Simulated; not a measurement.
# The cost of calculations on AlBGeH4Cl2

AlBGeH4Cl2 has 9 atoms, and is taken here as neutral and with spin multiplicity 1. A run at the r²SCAN-D4/def2-SVP level (120 basis functions) took 1.8 s, on 2 threads of an Intel Xeon 6975P-C (Granite Rapids). Every run below took under ten seconds.

Neighbour distances include: Ge–Cl 2.29 Å, B–Ge 2.10 Å, Al–Cl 2.16 Å, B–Cl 1.84 to 1.90 Å. Single points, run with an electronic-structure code. Hardware for each run: 2 threads of an Intel Xeon 6975P-C (Granite Rapids).
- r²SCAN-D4 (def2-SVP, 120 functions; no search from other starts): 1.8 s; energy −3266.36782 hartree, HOMO–LUMO gap 3.11 eV
- HF (STO-3G, 54 functions): 0.38 s; energy −3226.65179 hartree

No cost ratio is given, since the runs differ in settings.

The r²SCAN-D4/def2-SVP run was launched with `dft run input.yaml --threads 2 --pin off --max-ram 4350MiB --events-out events.jsonl --progress --plain --runs-dir runs`.

Times are wall-clock times, each measured once on a host shared with other jobs, which makes it rough. The times of the program are those of a development build of December 2026. Unless noted, its times include a search for a lower state from other starts. The results hold for the settings shown, and need not be converged.
